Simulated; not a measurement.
# Ti3Ge4 at 2 levels of theory: results, times and hardware

The system is a crystal of composition Ti3Ge4. A run at the r²SCAN level (7 atoms, 12×12×2 k mesh) took 16 s, on 1 thread of an Intel Xeon 6975P-C (Granite Rapids). Every run below took under a minute.

Cell: 7 atoms, space group P-3m1, edges of 2.985, 2.985 and 15.084 Å, angles of 90°, 90° and 120°, 16.63 Å³ per atom. Single points with forces and stress, run with an electronic-structure code. Settings: a 12×12×2 k mesh; no spin polarisation. Each one ran with 1 thread of an Intel Xeon 6975P-C (Granite Rapids).

| Method | Basis | Gap (eV) | Pressure (GPa) | Largest force (eV/Å) | Wall time |
| --- | --- | --- | --- | --- | --- |
| PBE | PAW, 420 eV | none | 0.0 | 0.011 | 7.1 s |
| r²SCAN | PAW, 500 eV | none | −2.3 | 0.046 | 16 s |

No ratio is drawn from the two times, since the runs differ in settings.

The r²SCAN run was launched with `dft run input.yaml --threads 1 --pin off --max-ram 2560MiB --backend cpu --events-out ev --progress --plain --runs-dir out`.

Times are wall-clock times, each measured once on a shared host, where other jobs can slow it. The times of the program are those of a development build of December 2026. The results hold for the settings shown, and need not be converged.
